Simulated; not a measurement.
# MgClF at 8 levels of theory: results, times and hardware

MgClF has 3 atoms, and is taken here with a charge of +1 and with spin multiplicity 2. A run at the CCSD(T)/def2-TZVPP level (105 basis functions) needed 8.5 s, on 4 threads of an Arm Neoverse V1. Every run below took under five minutes.

Neighbour distances: Mg–Cl 2.17 Å, Mg–F 1.74 Å. Single points, run with an electronic-structure code. Settings: unrestricted. Each one ran with 4 threads of an Arm Neoverse V1.

| Method | Basis | Energy (hartree) | Correlation energy (hartree) | Wall time | Notes |
| --- | --- | --- | --- | --- | --- |
| PBE-D4 | def2-TZVPP (105 functions) | −759.49960 | – | 11 s |  |
| r²SCAN-D4 | def2-TZVPP (105 functions) | −759.80420 | – | 65 s |  |
| B3LYP-D4 | def2-TZVPP (105 functions) | −759.93120 | – | 14 s |  |
| PBE0-D4 | def2-TZVPP (105 functions) | −759.53818 | – | 7.5 s |  |
| ωB97M-V | def2-TZVPP (105 functions) | −759.83046 | – | 14 s |  |
| B2PLYP | def2-TZVPP (105 functions) | −759.64558 | – | 7.5 s | 7 frozen orbitals |
| MP2 | def2-QZVPP (190 functions) | −759.06635 | −0.67675 | 13 s | 7 frozen orbitals |
| CCSD(T) | def2-TZVPP (105 functions) | −758.99664 | −0.63719 | 8.5 s | 7 frozen orbitals |

No ratio to PBE-D4/def2-TZVPP is drawn for the higher levels, because of different settings or searches for a lower state.

The CCSD(T)/def2-TZVPP run was launched with `dft run in.yaml --threads 4 --pin off --events-out ev --progress --plain --max-ram 10444MiB`.

Times are wall-clock times, each measured once on a shared host, where other jobs can slow it. The program was a development build of December 2026, and later builds may differ in speed. Unless noted, its times include a search for a lower state from other starts. Results belong to these settings; their convergence is not shown here.
